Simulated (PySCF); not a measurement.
Timings for C3H2BrNS: mPW1PW91 and PBE0

C3H2BrNS (SMILES Brc1cnsc1) has 8 atoms, and is taken here as neutral and with spin multiplicity 1. An NMR calculation at the PBE0/pcSseg-1 level (143 basis functions) finished in 11 s in PySCF, on 1 thread of an Intel Xeon 6975P-C (Granite Rapids). Every run below took under a minute.

Neighbour distances include: C–Br 1.88 Å, N–S 1.63 Å, C–S 1.71 Å, C–N 1.30 Å. NMR calculation with field gradients, computed with PySCF 2.14.0 (with in-house routines). Settings: pcSseg-1 (143 functions); density fitting. PBE0 took 11 s on 1 thread of an Intel Xeon 6975P-C (Granite Rapids). Result: mean C shielding 38.1 ppm, mean H shielding 23.31 ppm, HOMO–LUMO gap 6.15 eV.

Another geometry was used too. Neighbour distances include: C–Br 1.89 Å, N–S 1.63 Å, C–S 1.71 Å, C–N 1.30 Å. NMR calculation, run with PySCF 2.14.0 (with in-house routines). Settings: pcSseg-1 (143 functions); density fitting; continuum solvent, acetone. mPW1PW91 took 9.6 s on 1 thread of an Arm Neoverse V2. Result: mean C shielding 35.3 ppm, mean H shielding 23.03 ppm, HOMO–LUMO gap 6.20 eV.

Times are wall-clock times, each measured once on a shared host, where other jobs can slow it. Results belong to these settings; their convergence is not shown here.
